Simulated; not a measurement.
# C5H15NbO5: results and run times by method

C5H15NbO5 has 26 atoms, and is taken here as neutral and with spin multiplicity 3, which need not be its ground state. A run at the B2PLYP/def2-mTZVPP level (323 basis functions) needed 33 s, on one NVIDIA H100 GPU and 11 threads of an AMD EPYC 7R13 (Zen 3).

Neighbour distances: Nb–O 1.89 to 1.93 Å, C–O 1.39 to 1.40 Å, C–H 1.10 to 1.11 Å. Single points, computed with an electronic-structure code. Settings: def2-TZVP (440 functions); unrestricted; no search from other starts; core potential. Each one ran with 4 threads of an Arm Neoverse V2.
- PBE-D4 (started from an earlier run): 46 s; energy −632.31082 hartree
- r²SCAN-D4 (started from an earlier run): 92 s; energy −632.66819 hartree
- PBE0-D4: 63 s; energy −632.27038 hartree

No ratio to PBE-D4 is drawn for r²SCAN-D4 or PBE0-D4, because of different settings or a start from an earlier run.

Another geometry was used too. Neighbour distances: Nb–O 1.88 to 1.93 Å, C–O 1.38 to 1.39 Å, C–H 1.09 to 1.10 Å. Single point with forces, computed with an electronic-structure code. Settings: def2-mTZVPP (323 functions); unrestricted; core potential. B2PLYP (10 frozen orbitals) took 33 s on one NVIDIA H100 GPU and 11 threads of an AMD EPYC 7R13 (Zen 3). Result: energy −632.20265 hartree.

The B2PLYP/def2-mTZVPP run was launched with `dft run in.yaml --threads 11 --pin off --events-out ev --progress --plain --max-ram 174080MiB --backend cuda --devices 0, --max-vram 75GiB`.

Each time is the wall time of a single run on a host shared with other jobs, which makes it rough. The times of the program are those of a development build of December 2026. Unless noted, its times include a search for a lower state from other starts. The results hold for the settings shown, and need not be converged.
